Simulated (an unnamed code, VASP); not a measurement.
# MgTlBr5 at 2 levels of theory: results, times and hardware

The system is a crystal of composition MgTlBr5. A relaxation of cell and atoms at the r²SCAN+rVV10 level (7 atoms, 6×6×6 k mesh) took 3.9 h in VASP, with 1 MPI rank on an Intel Xeon.

Starting cell: 7 atoms, space group Immm, edges of 7.438 Å, angles of 141°, 109.1° and 84°, 33.81 Å³ per atom. Relaxation of cell and atoms, computed with VASP 6.6.1. Settings: plane waves to 660 eV with PAW (Br, Mg, Tl_d); a 6×6×6 k mesh; no spin polarisation. r²SCAN+rVV10 took 3.9 h with 1 MPI rank on an Intel Xeon. Result: relaxed volume 33.77 Å³/atom, gap 0.81 eV.

The time of r²SCAN+rVV10 includes a first relaxation with PBE, which took 80 min.

Starting cell: 7 atoms, space group P1, edges of 7.362, 7.441 and 7.478 Å, angles of 141.3°, 109.2° and 83.6°, 33.53 Å³ per atom. Relaxation of cell and atoms, run with the unnamed code. Settings: plane waves to 420 eV with PAW; a 4×4×4 k mesh; no spin polarisation; PBEsol. Result: relaxed volume 29.63 Å³/atom, gap 1.25 eV.

Each step of the r²SCAN+rVV10 run was launched with `mpirun -np 1 vasp_std > vasp.out`.

Each time is the wall time of a single run on a shared host, where other jobs can slow it. The unnamed code was a development build of December 2026. Gaps are read on the k mesh, which can miss the band edges. Results belong to these settings; their convergence is not shown here.
